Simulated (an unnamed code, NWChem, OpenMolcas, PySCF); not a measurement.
# The cost of calculations on AlPNH4OF

AlPNH4OF (SMILES [NH2][Al]([F])[PH]O) has 9 atoms, and is taken here as neutral and with spin multiplicity 1.

Neighbour distances include: Al–P 2.33 Å, P–O 1.68 Å, Al–F 1.65 Å, Al–N 1.75 Å. Single points, run with the unnamed code. Settings: def2-SVP (98 functions). Each run used 1 thread of an Arm Neoverse V1.

| Method | Energy (hartree) | Correlation energy (hartree) | HOMO–LUMO gap (eV) | Wall time | Notes |
| --- | --- | --- | --- | --- | --- |
| PBE | −815.22447 | – | 4.34 | 8.7 s |  |
| revPBE | −815.56446 | – | 4.39 | 8.7 s |  |
| r²SCAN | −815.60357 | – | 4.86 | 18 s |  |
| HF | −813.49575 | – | 12.23 | 3.6 s |  |
| B3LYP | −815.80282 | – | 5.99 | 11 s |  |
| HSE06 | −815.26013 | – | 5.66 | 12 s |  |
| PBE0 | −815.28281 | – | 6.44 | 10 s |  |
| PBE-QIDH | −815.00548 | – | – | 16 s | 13 frozen orbitals |
| MP2 | −814.21199 | −0.71624 | – | 4.5 s | 13 frozen orbitals |
| RPA@PBE | −814.56815 | −1.12095 | – | 17 s | 13 frozen orbitals |
| CCSD(T) | −814.26628 | −0.77053 | – | 41 s | 13 frozen orbitals |

With matching settings and hardware, PBE0 took about 1.2 times as long as PBE, PBE-QIDH about 1.8 times and MP2 about 0.52 times. A ratio under one can come from fewer iterations or a quieter host. No ratio to PBE is drawn for RPA@PBE or CCSD(T), because of different settings or searches for a lower state. MP2 gives 93 % of the correlation energy of CCSD(T).

The geometry is the same as above. Single points, run with OpenMolcas 26.06. Settings: def2-SVP (98 functions). Hardware for each run: 1 thread of an AMD EPYC 7R43 (Zen 3).

| Method | Energy (hartree) | Correlation energy (hartree) | HOMO–LUMO gap (eV) | Dipole (D) | Notes |
| --- | --- | --- | --- | --- | --- |
| PBE | −815.22447 | – | 4.34 | 2.36 | also forces |
| r²SCAN | −815.60359 | – | 4.86 | 2.31 | also forces |
| HF | −813.49575 | – | 12.23 | 2.03 | also forces |
| PBE0 | −815.28281 | – | 6.44 | 2.26 | also forces |
| B2PLYP | −815.31643 | – | – | – | 13 frozen orbitals |
| MP2 | −814.21199 | −0.71624 | – | – | 13 frozen orbitals |
| CCSD(T) | −814.26628 | −0.77053 | – | – | 13 frozen orbitals; Cholesky decomposition |

The geometry is the same as above. Single points, computed with NWChem 7.3.0. Settings: def2-SVP (98 functions). Hardware for each run: 1 thread of an Intel Xeon Platinum 8259CL (Cascade Lake).

| Method | Energy (hartree) | Correlation energy (hartree) | HOMO–LUMO gap (eV) | Dipole (D) | Notes |
| --- | --- | --- | --- | --- | --- |
| PBE | −815.22447 | – | 4.34 | 2.36 | also forces |
| HF | −813.49575 | – | – | – | also forces |
| B3LYP | −815.80283 | – | 5.99 | 2.24 | also forces |
| MP2 | −814.21199 | −0.71624 | – | – | 13 frozen orbitals; also forces |
| CCSD(T) | −814.26628 | −0.77053 | – | – | 13 frozen orbitals |

At the same numerical settings on the same kind of machine, B3LYP took about as long as PBE. No ratio to PBE is drawn for MP2 or CCSD(T), since the runs differ in settings. MP2 gives 93 % of the correlation energy of CCSD(T).

The geometry is the same as above. Single points, computed with PySCF 2.14.0. Hardware for each run: 1 thread of an Arm Neoverse V1.

| Method | Basis | Energy (hartree) | Correlation energy (hartree) | HOMO–LUMO gap (eV) | Dipole (D) | Notes |
| --- | --- | --- | --- | --- | --- | --- |
| r²SCAN | def2-TZVP (191 functions) | −816.10791 | – | 4.60 | 2.38 | also forces |
| HF | def2-SVP (98 functions) | −813.49575 | – | 12.23 | 2.03 | also forces |
| PBE0 | def2-SVP (98 functions) | −815.28281 | – | 6.44 | 2.26 | also forces |
| B2PLYP | STO-3G (37 functions) | −805.45612 | – | – | – | 13 frozen orbitals |
| MP2 | aug-cc-pVDZ (159 functions) | −814.68391 | −0.77803 | – | – | 13 frozen orbitals; also forces |
| CCSD(T) | 6-311G** (130 functions) | −814.75467 | −0.81835 | – | – | 13 frozen orbitals |

The CCSD(T)/6-311G** run was launched with `OMP_NUM_THREADS=1 python job.py`.

Times are wall-clock times, each measured once on a host shared with other jobs, which makes it rough. The times of the unnamed code are those of a development build of December 2026. Unless noted, its times include a search for a lower state from other starts. Results belong to these settings; their convergence is not shown here.
